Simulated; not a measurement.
# What PBE and r²SCAN cost for C4H16Al4As4

C4H16Al4As4 has 28 atoms, and is taken here as neutral and with spin multiplicity 3, which need not be its ground state. A run at the r²SCAN-D4/def2-SVP level (336 basis functions) took 46 s, on 4 threads of an AMD EPYC 9B45 (Zen 5), building on an earlier run. Every run below took under a minute.

Neighbour distances: Al–As 2.53 Å, Al–C 1.96 Å, As–H 1.52 Å, C–H 1.11 Å. Single points, run with an electronic-structure code. Settings: def2-SVP (336 functions); unrestricted; no search from other starts. Each one ran with 4 threads of an AMD EPYC 9B45 (Zen 5).

| Method | Energy (hartree) | Wall time | Notes |
| --- | --- | --- | --- |
| PBE-D4 | −10071.83105 | 23 s |  |
| r²SCAN-D4 | −10073.71632 | 46 s | started from an earlier run |

No ratio is drawn from the two times, since the runs differ in settings.

The r²SCAN-D4 run was launched with `dft run in.yaml --threads 4 --pin off --events-out ev --progress --plain --max-ram 6963MiB`.

Times are wall-clock times, each measured once on a host shared with other jobs, which makes it rough. The times of the program are those of a development build of December 2026. Results belong to these settings; their convergence is not shown here.
